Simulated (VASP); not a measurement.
LiH17O9 at 2 levels of theory: results, times and hardware

The system is a disordered cell of composition LiH17O9. A run at the r²SCAN level (27 atoms, 1×1×1 k mesh) needed 3.2 min in VASP, with 1 MPI rank on an Intel Xeon Platinum 8488C (Sapphire Rapids). Every run below took under five minutes.

Cell: 27 atoms, edges of 7.174 Å, angles of 90°, 13.67 Å³ per atom. Single point with forces, stress and fields on a grid, run with VASP 6.6.1. Settings: plane waves to 520 eV with PAW (H, Li_sv, O); a 1×1×1 k mesh; no spin polarisation. r²SCAN took 3.2 min with 1 MPI rank on an Intel Xeon Platinum 8488C (Sapphire Rapids). Result: largest force 3.498 eV/Å.

The forces show that the atoms are well away from equilibrium. The time of r²SCAN includes a first step with PBE, which took 43 s. A busy host probably lengthened the run of r²SCAN.

Another structure of this composition: 27 atoms, edges of 6.573 Å, angles of 90°, 10.52 Å³ per atom. Single point with forces and stress, computed with VASP 6.6.1. Settings: plane waves to 520 eV with PAW (H, Li_sv, O); a 1×1×1 k mesh; no spin polarisation. LDA took 20 s with 1 MPI rank on an AMD EPYC 9R45 (Zen 5). Result: largest force 2.464 eV/Å.

The forces show that the atoms are well away from equilibrium.

Each step of the r²SCAN run was launched with:
    mpirun -np 1 vasp_gam > vasp.out

Times are wall-clock times, each measured once on a host shared with other jobs, which makes it rough. The 1×1×1 mesh is coarse, and a denser one would cost more. The results hold for the settings shown, and need not be converged.
